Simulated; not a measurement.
# Timings for BaSrTa2O7: r²SCAN, HSE06 and more

The system is a periodic cell of composition BaSrTa2O7. A run at the HSE06 level (22 atoms, 2×2×2 k mesh) finished in 2.9 min, on 6 threads of an Intel Xeon Platinum 8488C (Sapphire Rapids). Every run below took under five minutes.

Cell: 22 atoms, space group Immm, edges of 11.157 Å, angles of 159.6°, 138.8° and 46.3°, 14.42 Å³ per atom. Single points with forces, stress, DOS, Bader charges, populations and fields on a grid, run with an electronic-structure code. Settings: a 2×2×2 k mesh; no spin polarisation. Each one ran with 6 threads of an Intel Xeon Platinum 8488C (Sapphire Rapids).

| Method | Basis | Gap (eV) | Pressure (GPa) | Largest force (eV/Å) | Wall time | Notes |
| --- | --- | --- | --- | --- | --- | --- |
| r²SCAN | PAW (an earlier set), 500 eV | 2.49 | 0.0 | 0.009 | 67 s | also bands on a path |
| HSE06 | PAW (an earlier set), 420 eV | 3.54 | −0.9 | 0.230 | 2.9 min | also bands on a path |
| PBE0 | PAW (an earlier set), 420 eV | 4.31 | −0.9 | 0.227 | 84 s |  |

No ratio to r²SCAN is drawn for HSE06 or PBE0, since the runs differ in settings.

Starting cell: 22 atoms, space group Immm, edges of 10.999 Å, angles of 159.1°, 138.2° and 47.2°, 14.35 Å³ per atom. Relaxation of cell and atoms, run with an electronic-structure code. Settings: plane waves to 500 eV with PAW (an earlier set); a 2×2×2 k mesh; no spin polarisation. r²SCAN took 32 s on 6 threads of an Intel Xeon Platinum 8488C (Sapphire Rapids). Result: relaxed volume 14.42 Å³/atom, gap 2.49 eV.

The HSE06 run was launched with `dft run input.yaml --threads 6 --pin off --max-ram 14336MiB --backend cpu --events-out ev --progress --plain --runs-dir out`.

Times are wall-clock times, each measured once on a host shared with other jobs, which makes it rough. The times of the program are those of a development build of December 2026. Gaps are read on the k mesh, which can miss the band edges. The 2×2×2 mesh is coarse, and a denser one would cost more. Results belong to these settings; their convergence is not shown here.
